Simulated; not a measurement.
Timings for C3H6BN: r²SCAN, CCSD(T) and more

C3H6BN (SMILES C#CC1[BH2-][NH2+]1) has 11 atoms, and is taken here as neutral and with spin multiplicity 1. A run at the CCSD(T)/def2-SVP level (100 basis functions) needed 4.2 s, on 2 threads of an Intel Xeon 6975P-C (Granite Rapids). Every run below took under ten seconds.

Neighbour distances include: C–N 1.50 Å, C–C 1.21 to 1.43 Å, B–N 1.60 Å, B–C 1.60 Å. Single points, computed with an electronic-structure code. Each one ran with 2 threads of an Intel Xeon 6975P-C (Granite Rapids).

Method   Basis                       Energy (hartree)  Correlation energy (hartree)  Wall time  Notes
MP2      def2-TZVPP (239 functions)  −197.01477        −0.79820                      3.6 s      5 frozen orbitals
CCSD(T)  def2-SVP (100 functions)    −196.72203        −0.72494                      4.2 s      5 frozen orbitals

No cost ratio is given, since the runs differ in settings.

Another geometry was used too. Neighbour distances include: C–N 1.49 Å, C–C 1.20 to 1.42 Å, B–N 1.57 Å, B–C 1.58 Å. Single point, run with an electronic-structure code. Settings: def2-SVP (100 functions); no search from other starts. r²SCAN-D4 took 0.78 s on 2 threads of an Intel Xeon 6975P-C (Granite Rapids). Result: energy −197.17176 hartree, HOMO–LUMO gap 5.87 eV.

The CCSD(T)/def2-SVP run was launched with:
    dft run input.yaml --threads 2 --pin off --max-ram 5220MiB --events-out events.jsonl --progress --plain --runs-dir runs

Each time is the wall time of a single run on a shared host, where other jobs can slow it. The times of the program are those of a development build of December 2026. Unless noted, its times include a search for a lower state from other starts. The results hold for the settings shown, and need not be converged.
